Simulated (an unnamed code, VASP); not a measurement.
# Al16GeN15: results and run times by method

The system is a supercell of composition Al16GeN15 with a charge of +1 per cell. A run at the HSE06 level (32 atoms, 1×1×1 shifted k mesh) took 37 s in the unnamed code, on 8 threads of an Arm Neoverse V1, building on an earlier run.

Cell: 32 atoms, edges of 6.260, 6.260 and 10.035 Å, angles of 90°, 90° and 120°, 10.64 Å³ per atom. Single points with forces, run with the unnamed code. Settings: a 1×1×1 shifted k mesh; spin-polarised; total moment held. Each one ran with 8 threads of an Arm Neoverse V1.

| Method | Basis | Gap (eV) | Largest force (eV/Å) | Net moment (μB) | Wall time | Notes |
| --- | --- | --- | --- | --- | --- | --- |
| PBE | PAW (an earlier set), 550 eV | 0.71 | 0.013 | 2.00 | 5.2 s |  |
| r²SCAN | PAW (an earlier set), 500 eV | 1.07 | 0.267 | 2.00 | 8.2 s |  |
| HSE06 | PAW (an earlier set), 420 eV | 1.69 | 0.214 | 2.00 | 37 s | started from an earlier run; also populations, field gradients and analysis of states |

No ratio to PBE is drawn for r²SCAN or HSE06, since the runs differ in settings. At one k point in this cell, the results of HSE06 may be off.

Cell: 32 atoms, edges of 6.260, 6.260 and 10.035 Å, angles of 90°, 90° and 120°, 10.64 Å³ per atom. Its atoms' positions may differ from those above. Single points with forces and stress, computed with VASP 6.6.1. Settings: plane waves to 520 eV with PAW (Al, Ge_d, N); no spin polarisation.

| Method | k mesh | Largest force (eV/Å) | Notes |
| --- | --- | --- | --- |
| PBE | 2×2×2 shifted | 0.753 | symmetry off; also fields on a grid |
| r²SCAN | 1×1×1 shifted | 0.508 |  |
| HSE06 | 1×1×1 shifted | 0.195 | PRECFOCK = Fast; symmetry off; also fields on a grid |

The HSE06 (unnamed code) run was launched with `dft run input.yaml --threads 8 --pin off --max-ram 18841MiB --backend cpu --events-out ev --progress --plain --runs-dir out`.

Each time is the wall time of a single run on a shared host, where other jobs can slow it. The times of the unnamed code are those of a development build of December 2026. With spin, its times can include a search for a lower state. Gaps lie between the cell's highest filled and lowest empty level on the k mesh. The 1×1×1 mesh is coarse, and a denser one would cost more. The results hold for the settings shown, and need not be converged.
